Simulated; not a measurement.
# The cost of calculations on Al2GeH5F

Al2GeH5F has 9 atoms, and is taken here as neutral and with spin multiplicity 1. A run at the r²SCAN-D4/def2-SVP level (107 basis functions) finished in 2.4 s, on 2 threads of an Arm Neoverse V1. Every run below took under ten seconds.

Neighbour distances include: Al–Ge 2.65 Å, Al–Al 2.49 Å, Al–F 1.66 Å, Ge–H 1.68 to 1.79 Å. Single points, run with an electronic-structure code. Each one ran with 2 threads of an Arm Neoverse V1.

| Method | Basis | Energy (hartree) | Wall time | Notes |
| --- | --- | --- | --- | --- |
| r²SCAN-D4 | def2-SVP (107 functions) | −2664.11934 | 2.4 s | no search from other starts |
| HF | STO-3G (46 functions) | −2630.59246 | 0.30 s |  |

No ratio is drawn from the two times, since the runs differ in settings.

The r²SCAN-D4/def2-SVP run was launched with `dft run input.yaml --threads 2 --pin off --max-ram 4350MiB --events-out events.jsonl --progress --plain --runs-dir runs`.

Each time is the wall time of a single run on a host shared with other jobs, which makes it rough. The program was a development build of December 2026, and later builds may differ in speed. Unless noted, its times include a search for a lower state from other starts. Results belong to these settings; their convergence is not shown here.
